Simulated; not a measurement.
# The cost of calculations on C3HN

C3HN (SMILES [C]#CC=[N-]) has 5 atoms, and is taken here with a charge of −1 and with spin multiplicity 2. A run at the r²SCAN-D4/def2-SVPD level (88 basis functions) took 1.9 s, on 2 threads of an Arm Neoverse V1.

Neighbour distances: C–N 1.23 Å, C–C 1.22 to 1.45 Å, C–H 1.12 Å. Single points, run with an electronic-structure code. Settings: unrestricted. Each one ran with 2 threads of an Arm Neoverse V1.
- r²SCAN-D4 (def2-SVPD, 88 functions; no search from other starts): 1.9 s; energy −169.30892 hartree
- HF (STO-3G, 21 functions): 0.14 s; energy −166.21521 hartree

No cost ratio is given, since the runs differ in settings. ⟨S²⟩ of the unrestricted determinant reaches 1.19, against 0.75 for a pure spin state.

The r²SCAN-D4/def2-SVPD run was launched with `dft run input.yaml --threads 2 --pin off --max-ram 4350MiB --events-out events.jsonl --progress --plain --runs-dir runs`.

Each time is the wall time of a single run on a shared host, where other jobs can slow it. The program was a development build of December 2026, and later builds may differ in speed. Unless noted, its times include a search for a lower state from other starts. Results belong to these settings; their convergence is not shown here.
